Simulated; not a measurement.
# C2H7AlBFO at 10 levels of theory: results, times and hardware

C2H7AlBFO (SMILES [BH2][Al]([CH2]F)[O]C) has 13 atoms, and is taken here as neutral and with spin multiplicity 1. A run at the CCSD(T)/def2-TZVPP level (295 basis functions) needed 18 min, on 4 threads of an Arm Neoverse V1.

Neighbour distances include: Al–O 1.68 Å, Al–C 1.99 Å, Al–B 2.12 Å, C–F 1.40 Å. Single points, computed with an electronic-structure code. Hardware for each run: 4 threads of an Arm Neoverse V1.

| Method | Basis | Energy (hartree) | Correlation energy (hartree) | HOMO–LUMO gap (eV) | Dipole (D) | Wall time | Notes |
| --- | --- | --- | --- | --- | --- | --- | --- |
| PBE-D4 | def2-TZVPP (295 functions) | −522.40891 | – | 2.34 | 0.91 | 3.3 s | also forces |
| r²SCAN-D4 | def2-TZVPP (295 functions) | −522.69875 | – | 2.97 | 0.98 | 6.0 s | also forces |
| B3LYP-D4 | def2-TZVPP (295 functions) | −522.92576 | – | 4.31 | 1.05 | 6.5 s | also forces |
| PBE0-D4 | def2-TZVPP (295 functions) | −522.45126 | – | 4.69 | – | 3.9 s |  |
| ωB97X-V | def2-TZVPP (295 functions) | −522.74848 | – | 9.27 | – | 10 s |  |
| B2PLYP | def2-TZVPP (295 functions) | −522.55444 | – | – | – | 7.5 s | 10 frozen orbitals |
| MP2 | def2-QZVPP (565 functions) | −521.92536 | −1.07653 | – | – | 33 s | 10 frozen orbitals |
| CCSD(T) | def2-TZVPP (295 functions) | −521.91373 | −1.08518 | – | – | 18 min | 10 frozen orbitals |

At the same numerical settings on the same kind of machine, r²SCAN-D4/def2-TZVPP took about 1.8 times as long as PBE-D4/def2-TZVPP, and B3LYP-D4/def2-TZVPP about 2.0 times. No ratio to PBE-D4/def2-TZVPP is drawn for the other higher levels, since the runs differ in settings.

Neighbour distances at the start include: Al–O 1.85 Å, Al–C 1.96 Å, Al–B 2.09 Å, C–F 1.40 Å. Geometry optimisations, computed with an electronic-structure code.

| Method | Basis | Energy (hartree) | Dipole (D) | Wall time | Hardware |
| --- | --- | --- | --- | --- | --- |
| PBE-D4 | def2-SVP (123 functions) | −521.98686 | 1.09 | 41 s | 4 threads, Arm Neoverse V1 |
| r²SCAN | 6-31G (72 functions) | −522.46062 | 1.79 | 4.4 min | 1 thread, Arm Neoverse V2 |
| BHLYP-D4 | def2-SVP (123 functions) | −522.32986 | 1.26 | 2.4 min | 2 threads, Intel Xeon at 2.7 GHz |

No ratio to PBE-D4/def2-SVP is drawn for r²SCAN/6-31G or BHLYP-D4/def2-SVP, since the runs differ in hardware and settings.

The CCSD(T)/def2-TZVPP run was launched with `dft run in.yaml --threads 4 --pin off --events-out ev --progress --plain --max-ram 10444MiB`.

Times are wall-clock times, each measured once on a shared host, where other jobs can slow it. The program was a development build of December 2026, and later builds may differ in speed. Unless noted, its times include a search for a lower state from other starts. The results hold for the settings shown, and need not be converged.
